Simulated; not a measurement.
# The cost of calculations on CH4F2SnTe

CH4F2SnTe has 9 atoms, and is taken here as neutral and with spin multiplicity 1. A run at the CCSD(T)/def2-SVP level (114 basis functions) needed 40 s, on 2 threads of an Arm Neoverse V1. Every run below took under a minute.

Neighbour distances include: Sn–Te 2.91 Å, Te–F 1.98 to 2.34 Å, Sn–F 2.13 Å, C–Te 2.14 Å. Single points, computed with an electronic-structure code. Settings: core potential. Each run used 2 threads of an Arm Neoverse V1.
- MP2 (def2-TZVPP, 249 functions; 11 frozen orbitals): 11 s; energy −721.02791 hartree, correlation energy −1.47708 hartree
- CCSD(T) (def2-SVP, 114 functions; 11 frozen orbitals): 40 s; energy −720.03276 hartree, correlation energy −0.80933 hartree

No ratio is drawn from the two times, since the runs differ in settings.

Another geometry was used too. Neighbour distances include: Sn–Te 2.82 Å, Te–F 2.02 to 2.35 Å, Sn–F 2.27 Å, C–Te 2.14 Å. Single point, computed with an electronic-structure code. Settings: def2-SVP (114 functions); no search from other starts; core potential. r²SCAN-D4 took 2.9 s on 2 threads of an Arm Neoverse V1. Result: energy −722.42305 hartree.

The CCSD(T)/def2-SVP run was launched with `dft run input.yaml --threads 2 --pin off --max-ram 4350MiB --events-out events.jsonl --progress --plain --runs-dir runs`.

Each time is the wall time of a single run on a shared host, where other jobs can slow it. The times of the program are those of a development build of December 2026. Unless noted, its times include a search for a lower state from other starts. The results hold for the settings shown, and need not be converged.
